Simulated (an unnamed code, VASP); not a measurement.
# TlGa: results and run times by method

The system is a crystal of composition TlGa. A relaxation of cell and atoms at the r²SCAN level (2 atoms, 12×12×12 k mesh) finished in 36 s in the unnamed code, on 1 thread of an Arm Neoverse V2.

Starting cell: 2 atoms, space group Pm-3m, edges of 3.676 Å, angles of 90°, 24.83 Å³ per atom. Relaxation of cell and atoms, computed with the unnamed code. Further output: fields on a grid. Settings: plane waves to 500 eV with PAW; a 12×12×12 k mesh; no spin polarisation. r²SCAN took 36 s on 1 thread of an Arm Neoverse V2. Result: relaxed volume 24.61 Å³/atom, no gap.

Starting cell: 2 atoms, space group Pm-3m, edges of 3.568 Å, angles of 90°, 22.71 Å³ per atom. Relaxation of cell and atoms, computed with VASP 6.6.1. Settings: plane waves to 500 eV with PAW (Ga_d, Tl_d); a 9×9×9 k mesh; no spin polarisation; PBE. Result: relaxed volume 25.73 Å³/atom, no gap.

The r²SCAN run was launched with `dft run input.yaml --threads 1 --pin off --max-ram 2560MiB --backend cpu --events-out ev --progress --plain --runs-dir out`.

Times are wall-clock times, each measured once on a host shared with other jobs, which makes it rough. The unnamed code was a development build of December 2026, and later builds may differ in speed. The results hold for the settings shown, and need not be converged.
